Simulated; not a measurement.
# C4H4FNO: results and run times by method

C4H4FNO (SMILES Oc1c[nH]c(F)c1) has 11 atoms, and is taken here as neutral and with spin multiplicity 1. A run at the CCSD(T)/def2-SVP level (118 basis functions) finished in 38 s, on 2 threads of an Intel Xeon at 2.5 GHz (Skylake/Cascade Lake). Every run below took under a minute.

Neighbour distances include: C–F 1.32 Å, C–O 1.35 Å, C–N 1.35 to 1.39 Å, C–C 1.37 to 1.43 Å. Single points, computed with an electronic-structure code. Each one ran with 2 threads of an Intel Xeon at 2.5 GHz (Skylake/Cascade Lake).

| Method | Basis | Energy (hartree) | Correlation energy (hartree) | Wall time | Notes |
| --- | --- | --- | --- | --- | --- |
| MP2 | def2-TZVPP (273 functions) | −383.98056 | −1.31310 | 22 s | 7 frozen orbitals |
| CCSD(T) | def2-SVP (118 functions) | −383.33067 | −1.11241 | 38 s | 7 frozen orbitals |

No cost ratio is given, since the runs differ in settings.

Another geometry was used too. Neighbour distances include: C–F 1.34 Å, C–O 1.36 Å, C–N 1.35 to 1.37 Å, C–C 1.36 to 1.42 Å. Single point, computed with an electronic-structure code. Settings: def2-SVP (118 functions); no search from other starts. r²SCAN-D4 took 3.9 s on 2 threads of an Intel Xeon at 2.5 GHz (Skylake/Cascade Lake). Result: energy −384.13591 hartree, HOMO–LUMO gap 5.40 eV.

The CCSD(T)/def2-SVP run was launched with `dft run input.yaml --threads 2 --pin off --max-ram 5220MiB --events-out events.jsonl --progress --plain --runs-dir runs`.

Times are wall-clock times, each measured once on a shared host, where other jobs can slow it. The program was a development build of December 2026, and later builds may differ in speed. Unless noted, its times include a search for a lower state from other starts. Results belong to these settings; their convergence is not shown here.
